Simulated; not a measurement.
# The cost of calculations on HfB12

HfB12 has 13 atoms, and is taken here as neutral and with spin multiplicity 1. A run at the PBE0-D4/def2-TZVP level (412 basis functions) finished in 19 s, on 4 threads of an Arm Neoverse V2, building on an earlier run. Every run below took under a minute.

Neighbour distances: Hf–B 2.23 to 2.74 Å, B–B 1.55 to 1.87 Å. Single points, run with an electronic-structure code. Settings: def2-TZVP (412 functions); no search from other starts; core potential; started from an earlier run. Each run used 4 threads of an Arm Neoverse V2.

| Method | Energy (hartree) | HOMO–LUMO gap (eV) | Dipole (D) | Wall time | Notes |
| --- | --- | --- | --- | --- | --- |
| PBE-D4 | −345.63086 | 1.60 | 6.21 | 14 s | also forces |
| r²SCAN-D4 | −345.87458 | 1.77 | – | 21 s |  |
| PBE0-D4 | −345.61562 | 2.89 | – | 19 s |  |

No ratio to PBE-D4 is drawn for r²SCAN-D4 or PBE0-D4, since the runs differ in settings.

The PBE0-D4 run was launched with `dft run in.yaml --threads 4 --pin off --events-out ev --progress --plain --max-ram 6963MiB`.

Each time is the wall time of a single run on a host shared with other jobs, which makes it rough. The times of the program are those of a development build of December 2026. Results belong to these settings; their convergence is not shown here.
